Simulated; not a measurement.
The cost of calculations on CH2AgO2

CH2AgO2 (SMILES O=CO.[Ag+]) has 6 atoms, and is taken here with a charge of +1 and with spin multiplicity 1. A run at the CCSD(T)/def2-TZVPPD level (207 basis functions) finished in 30 s, on 4 threads of an Intel Xeon 6975P-C (Granite Rapids).

Neighbour distances: C–O 1.21 to 1.31 Å, O–H 0.97 Å, C–H 1.10 Å. No bond of normal length joins Ag and CH2O2, which come within 4.27 Å. Single points, run with an electronic-structure code. Settings: def2-TZVPPD (207 functions); core potential. Hardware for each run: 4 threads of an Intel Xeon 6975P-C (Granite Rapids).

Method     Energy (hartree)  Correlation energy (hartree)  HOMO–LUMO gap (eV)  Wall time  Notes
PBE-D4     −336.35437        –                             –                   2.0 s
r²SCAN-D4  −336.49268        –                             –                   1.8 s
B3LYP-D4   −336.60252        –                             –                   1.5 s
PBE0-D4    −336.33909        –                             1.90                1.4 s
ωB97M-V    −336.43185        –                             –                   2.9 s
CCSD(T)    −336.00980        −1.26547                      –                   30 s       3 frozen orbitals

With matching settings and hardware, r²SCAN-D4 took about 0.90 times as long as PBE-D4, ωB97M-V about 1.5 times and CCSD(T) about 15 times. A ratio under one can come from fewer iterations or a quieter host.

The CCSD(T) run was launched with:
    dft run in.yaml --threads 4 --pin off --events-out ev --progress --plain --max-ram 9574MiB

Each time is the wall time of a single run on a shared host, where other jobs can slow it. The program was a development build of December 2026, and later builds may differ in speed. Unless noted, its times include a search for a lower state from other starts. The results hold for the settings shown, and need not be converged.
